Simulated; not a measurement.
# The cost of calculations on Ta11WN20

The system is a supercell of composition Ta11WN20. A run at the HSE06 level (32 atoms, 1×1×1 shifted k mesh) needed 1.7 min, on 8 threads of an Arm Neoverse V1, building on an earlier run. Every run below took under five minutes.

Cell: 32 atoms, edges of 5.462, 10.924 and 10.235 Å, angles of 90°, 90° and 138.4°, 12.67 Å³ per atom. Single points with forces, computed with an electronic-structure code. Settings: a 1×1×1 shifted k mesh; spin-polarised; total moment held. Each run used 8 threads of an Arm Neoverse V1.

| Method | Basis | Gap (eV) | Largest force (eV/Å) | Net moment (μB) | Wall time | Notes |
| --- | --- | --- | --- | --- | --- | --- |
| LDA | PAW (an earlier set), 420 eV | 0.17 | 0.155 | 1.00 | 7.5 s |  |
| r²SCAN | PAW (an earlier set), 500 eV | 0.48 | 0.373 | 1.00 | 16 s |  |
| HSE06 | PAW (an earlier set), 420 eV | 1.14 | 0.487 | 1.00 | 1.7 min | started from an earlier run; also populations, field gradients and analysis of states |

No ratio to LDA is drawn for r²SCAN or HSE06, since the runs differ in settings. From LDA to HSE06 the gap goes from 0.17 to 1.14 eV. At one k point in this cell, the results of HSE06 may be off.

The HSE06 run was launched with `dft run input.yaml --threads 8 --pin off --max-ram 19783MiB --backend cpu --events-out ev --progress --plain --runs-dir out`.

Times are wall-clock times, each measured once on a shared host, where other jobs can slow it. The program was a development build of December 2026, and later builds may differ in speed. With spin, its times can include a search for a lower state. Gaps lie between the cell's highest filled and lowest empty level on the k mesh. The 1×1×1 mesh is coarse, and a denser one would cost more. Results belong to these settings; their convergence is not shown here.
